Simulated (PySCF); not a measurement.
# The cost of calculations on C5H10O2S

C5H10O2S (SMILES CS(=O)(=O)CC1CC1) has 18 atoms, and is taken here as neutral and with spin multiplicity 1. An NMR calculation at the PBE0/pcSseg-1 level (193 basis functions) took 36 s in PySCF, on 1 thread of an Arm Neoverse V1.

Neighbour distances: S–O 1.44 Å, C–S 1.82 to 1.83 Å, C–C 1.50 Å, C–H 1.08 to 1.09 Å. NMR calculations, run with PySCF 2.14.0 (with in-house routines). Settings: density fitting. Hardware for each run: 1 thread of an Arm Neoverse V1.
- HCTH407 (pcSseg-1, 193 functions): 44 s; mean C shielding 156.7 ppm, mean H shielding 30.02 ppm, HOMO–LUMO gap 6.73 eV
- PBE0 (pcSseg-1, 193 functions; also field gradients and fields on a grid): 36 s; mean C shielding 160.6 ppm, mean H shielding 30.09 ppm, HOMO–LUMO gap 8.97 eV
- X3LYP (6-31G, 96 functions): 11 s; mean C shielding 170.2 ppm, mean H shielding 31.46 ppm, HOMO–LUMO gap 8.66 eV

No ratio to HCTH407/pcSseg-1 is drawn for PBE0/pcSseg-1 or X3LYP/6-31G, since the runs differ in settings.

Each time is the wall time of a single run on a host shared with other jobs, which makes it rough. Results belong to these settings; their convergence is not shown here.
